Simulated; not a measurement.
# The cost of calculations on CH8Al2Si

CH8Al2Si (SMILES [CH3][AlH][SiH2][AlH2]) has 12 atoms, and is taken here as neutral and with spin multiplicity 1. A run at the CCSD(T)/def2-TZVPP level (269 basis functions) finished in 75 s, on 4 threads of an Arm Neoverse V2. Every run below took under five minutes.

Neighbour distances include: Al–Si 2.44 to 2.45 Å, Al–C 1.95 Å, Si–H 1.49 to 1.50 Å, Al–H 1.59 Å. Single points, computed with an electronic-structure code. Hardware for each run: 4 threads of an Arm Neoverse V2.

| Method | Basis | Energy (hartree) | Correlation energy (hartree) | HOMO–LUMO gap (eV) | Dipole (D) | Wall time | Notes |
| --- | --- | --- | --- | --- | --- | --- | --- |
| PBE-D4 | def2-TZVPP (269 functions) | −816.79499 | – | 2.97 | 0.96 | 2.2 s | also forces |
| r²SCAN-D4 | def2-TZVPP (269 functions) | −817.17269 | – | 3.38 | 0.94 | 4.4 s | also forces |
| PBE0-D4 | def2-TZVPP (269 functions) | −816.88276 | – | 4.64 | – | 2.8 s |  |
| ωB97M-V | def2-TZVPP (269 functions) | −817.17824 | – | 8.11 | 0.87 | 11 s | also forces |
| ωB97X-V | def2-TZVPP (269 functions) | −817.14472 | – | 8.60 | – | 7.5 s |  |
| B2PLYP | def2-TZVPP (269 functions) | −816.87762 | – | – | – | 4.6 s | 16 frozen orbitals |
| MP2 | def2-QZVPP (507 functions) | −815.83459 | −0.49885 | – | – | 17 s | 16 frozen orbitals |
| CCSD(T) | def2-TZVPP (269 functions) | −815.86409 | −0.55316 | – | – | 75 s | 16 frozen orbitals |

On like hardware and at like settings, r²SCAN-D4/def2-TZVPP took about 2.0 times as long as PBE-D4/def2-TZVPP, and ωB97M-V/def2-TZVPP about 5.0 times. No ratio to PBE-D4/def2-TZVPP is drawn for the other higher levels, since the runs differ in settings.

The CCSD(T)/def2-TZVPP run was launched with `dft run in.yaml --threads 4 --pin off --events-out ev --progress --plain --max-ram 10444MiB`.

Each time is the wall time of a single run on a shared host, where other jobs can slow it. The program was a development build of December 2026, and later builds may differ in speed. Unless noted, its times include a search for a lower state from other starts. Results belong to these settings; their convergence is not shown here.
